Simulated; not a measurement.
# CaB63N63 at 3 levels of theory: results, times and hardware

The system is a supercell of composition CaB63N63 with a charge of +1 per cell. A run at the HSE06 level (127 atoms, 1×1×1 shifted k mesh) finished in 62 s, on one NVIDIA H100 GPU and 4 threads of an AMD EPYC 7R13 (Zen 3), building on an earlier run. Every run below took under five minutes.

Cell: 127 atoms, edges of 10.251 Å, angles of 60°, 6.00 Å³ per atom. Single points with forces, run with an electronic-structure code. Settings: spin-polarised; total moment held. Each one ran with one NVIDIA H100 GPU and 4 threads of an AMD EPYC 7R13 (Zen 3).
- PBE (plane waves to 420 eV with PAW (an earlier set); 2×2×2 shifted mesh; started from an earlier run; also populations, field gradients and analysis of states): 24 s; gap 0.58 eV, largest force 0.232 eV/Å, net moment 1.00 μB
- r²SCAN (plane waves to 500 eV with PAW (an earlier set); 1×1×1 shifted mesh): 6.2 s; gap 1.22 eV, largest force 0.157 eV/Å, net moment 1.00 μB
- HSE06 (plane waves to 420 eV with PAW (an earlier set); 1×1×1 shifted mesh; started from an earlier run; also populations, field gradients and analysis of states): 62 s; gap 1.63 eV, largest force 0.266 eV/Å, net moment 1.00 μB

No ratio to PBE is drawn for r²SCAN or HSE06, since the runs differ in settings.

Times are wall-clock times, each measured once on a host shared with other jobs, which makes it rough. Other jobs may have used the GPU too. The times of the program are those of a development build of December 2026. With spin, its times can include a search for a lower state. Gaps lie between the cell's highest filled and lowest empty level on the k mesh. The 1×1×1 mesh is coarse, and a denser one would cost more. Results belong to these settings; their convergence is not shown here.
